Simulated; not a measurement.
# CrSi at 8 levels of theory: results, times and hardware

CrSi has 2 atoms, and is taken here as neutral and with spin multiplicity 1. A run at the RPA@PBE/def2-TZVPP level (106 basis functions) needed 1.8 min, on 1 thread of an AMD EPYC 7R13 (Zen 3). Every run below took under ten minutes.

Neighbour distances: Cr–Si 2.32 Å. Single points, computed with an electronic-structure code. Settings: unrestricted.

| Method | Basis | Energy (hartree) | Correlation energy (hartree) | Wall time | Hardware | Notes |
| --- | --- | --- | --- | --- | --- | --- |
| PBE | def2-TZVPP (106 functions) | −1333.43264 | – | 1.9 min | 1 thread, AMD EPYC 7R13 (Zen 3) |  |
| r²SCAN | def2-TZVPP (106 functions) | −1333.74975 | – | 2.4 min | 1 thread, AMD EPYC 7R13 (Zen 3) |  |
| HF | def2-TZVPP (106 functions) | −1332.14766 | – | 69 s | 1 thread, AMD EPYC 7R13 (Zen 3) |  |
| B3LYP | def2-TZVPP (106 functions) | −1333.83767 | – | 74 s | 1 thread, AMD EPYC 7R13 (Zen 3) |  |
| PBE0 | def2-TZVPP (106 functions) | −1333.46378 | – | 71 s | 1 thread, AMD EPYC 7R13 (Zen 3) |  |
| ωB97M-V | def2-TZVPP (106 functions) | −1333.70203 | – | 6.9 min | 1 thread, AMD EPYC 7R13 (Zen 3) |  |
| B2PLYP | def2-TZVPP (106 functions) | −1333.39567 | – | 2.0 min | 1 thread, AMD EPYC 7R13 (Zen 3) | 14 frozen orbitals |
| B2PLYP | def2-QZVPP (163 functions) | −1333.43232 | – | 21 s | 1 × NVIDIA H100 + 2 threads, AMD EPYC 7R13 (Zen 3) | 14 frozen orbitals |
| RPA@PBE | def2-TZVPP (106 functions) | −1332.48090 | −0.55429 | 1.8 min | 1 thread, AMD EPYC 7R13 (Zen 3) | 14 frozen orbitals |

No ratio to PBE/def2-TZVPP is drawn for the higher levels, because of different hardware or settings or searches for a lower state. ⟨S²⟩ of the unrestricted determinant reaches 3.90, against 0.00 for a pure spin state.

The RPA@PBE/def2-TZVPP run was launched with `dft run in.yaml --threads 1 --pin off --events-out ev --progress --plain --max-ram 4096MiB --backend cpu`.

Each time is the wall time of a single run on a shared host, where other jobs can slow it. Other jobs may have used the GPU too. The program was a development build of December 2026, and later builds may differ in speed. Unless noted, its times include a search for a lower state from other starts. Results belong to these settings; their convergence is not shown here.
